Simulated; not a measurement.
Timings for ZnBSnH3O: HF and r²SCAN

ZnBSnH3O has 7 atoms, and is taken here as neutral and with spin multiplicity 1. A run at the r²SCAN-D4/def2-SVP level (100 basis functions) took 2.3 s, on 2 threads of an Arm Neoverse V1.

Neighbour distances include: Sn–O 1.97 Å, Zn–B 2.21 Å, B–O 1.37 Å, Sn–H 1.91 Å. Single points, run with an electronic-structure code. Each one ran with 2 threads of an Arm Neoverse V1.

Method     Basis                     Energy (hartree)  Wall time  Notes
r²SCAN-D4  def2-SVP (100 functions)  −2095.24548       2.3 s      no search from other starts; core potential
HF         STO-3G (58 functions)     −7820.44303       4.5 s

No cost ratio is given, since the runs differ in settings.

The r²SCAN-D4/def2-SVP run was launched with:
    dft run input.yaml --threads 2 --pin off --max-ram 4350MiB --events-out events.jsonl --progress --plain --runs-dir runs

Times are wall-clock times, each measured once on a host shared with other jobs, which makes it rough. The program was a development build of December 2026, and later builds may differ in speed. Unless noted, its times include a search for a lower state from other starts. The results hold for the settings shown, and need not be converged.
